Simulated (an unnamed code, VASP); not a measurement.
# BiTe: results and run times by method

The system is a crystal of composition BiTe. A relaxation of cell and atoms at the B3LYP level (2 atoms, 4×4×4 k mesh) finished in 68 s in the unnamed code, on one NVIDIA H100 GPU and 2 threads of an AMD EPYC 7R13 (Zen 3).

Starting cell: 2 atoms, space group R-3m, edges of 4.339 Å, angles of 67.9°, 33.72 Å³ per atom. Relaxations of cell and atoms, run with the unnamed code. Settings: no spin polarisation.

| Method | Basis | k mesh | Relaxed volume (Å³/atom) | Gap (eV) | Wall time | Hardware |
| --- | --- | --- | --- | --- | --- | --- |
| PBE | PAW, 420 eV | 7×7×7 | 33.82 | none | 19 s | 2 threads, Intel Xeon at 2.5 GHz (Skylake/Cascade Lake) |
| r²SCAN | PAW, 500 eV | 7×7×7 | 33.33 | none | 10 s | 2 threads, Intel Xeon Platinum 8488C (Sapphire Rapids) |
| HF | PAW, 420 eV | 4×4×4 | 35.03 | none | 59 s | 1 × NVIDIA H100 + 2 threads, AMD EPYC 7R13 (Zen 3) |
| B3LYP | PAW, 420 eV | 4×4×4 | 35.09 | none | 68 s | 1 × NVIDIA H100 + 2 threads, AMD EPYC 7R13 (Zen 3) |
| HSE06 | PAW, 420 eV | 4×4×4 | 32.58 | none | 60 s | 1 × NVIDIA H100 + 2 threads, AMD EPYC 7R13 (Zen 3) |
| PBE0 | PAW, 420 eV | 4×4×4 | 32.53 | none | 60 s | 1 × NVIDIA H100 + 2 threads, AMD EPYC 7R13 (Zen 3) |

No ratio to PBE is drawn for the higher levels, since the runs differ in hardware and settings.

The cell is the same as at the start above. Single points with forces and stress, run with VASP 6.6.1. Settings: no spin polarisation.

| Method | Basis | k mesh | Gap (eV) | Pressure (GPa) | Hardware | Notes |
| --- | --- | --- | --- | --- | --- | --- |
| LDA | PAW (Bi_d, Te), 520 eV | 7×7×7 | none | −3.4 | 1 MPI rank, Intel Xeon Platinum 8259CL (Cascade Lake) |  |
| r²SCAN | PAW (Bi_d, Te), 520 eV | 7×7×7 | none | −0.6 | 1 MPI rank, Intel Xeon Platinum 8259CL (Cascade Lake) |  |
| HF | PAW (Bi_d, Te), 400 eV | 4×4×4 | none | −0.7 | 1 MPI rank, virtual AMD Turin | also fields on a grid |
| B3LYP | PAW (Bi_d, Te), 400 eV | 4×4×4 | none | 1.6 | 1 MPI rank, Intel Xeon | also fields on a grid |

Each step of the B3LYP (VASP) run was launched with `mpirun -np 1 vasp_std > vasp.out`.

Times are wall-clock times, each measured once on a host shared with other jobs, which makes it rough. Other jobs may have used the GPU too. The unnamed code was a development build of December 2026, and later builds may differ in speed. Results belong to these settings; their convergence is not shown here.
